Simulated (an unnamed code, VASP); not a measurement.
# The cost of calculations on Cs2GeSe3

The system is a crystal of composition Cs2GeSe3. A relaxation of cell and atoms at the r²SCAN+rVV10 level (6 atoms, 4×4×4 k mesh) took 39 min in VASP, with 1 MPI rank on an Intel Xeon.

Starting cell: 6 atoms, space group R-3m, edges of 5.896 Å, angles of 68.7°, 28.58 Å³ per atom. Relaxation of cell and atoms, run with VASP 6.6.1. Settings: plane waves to 550 eV with PAW (Cs_sv, Ge_d, Se); a 4×4×4 k mesh; no spin polarisation. r²SCAN+rVV10 took 39 min with 1 MPI rank on an Intel Xeon. Result: relaxed volume 29.88 Å³/atom, no gap.

The time of r²SCAN+rVV10 includes a first relaxation with PBE, which took 6.1 min.

Starting cell: 6 atoms, space group R-3m, edges of 6.701 Å, angles of 64.5°, 38.93 Å³ per atom. Relaxation of cell and atoms, computed with the unnamed code. Settings: plane waves to 420 eV with PAW; a 4×4×4 k mesh; no spin polarisation; PBEsol. Result: relaxed volume 28.58 Å³/atom, no gap.

Each step of the r²SCAN+rVV10 run was launched with `mpirun -np 1 vasp_std > vasp.out`.

Each time is the wall time of a single run on a shared host, where other jobs can slow it. The results hold for the settings shown, and need not be converged.
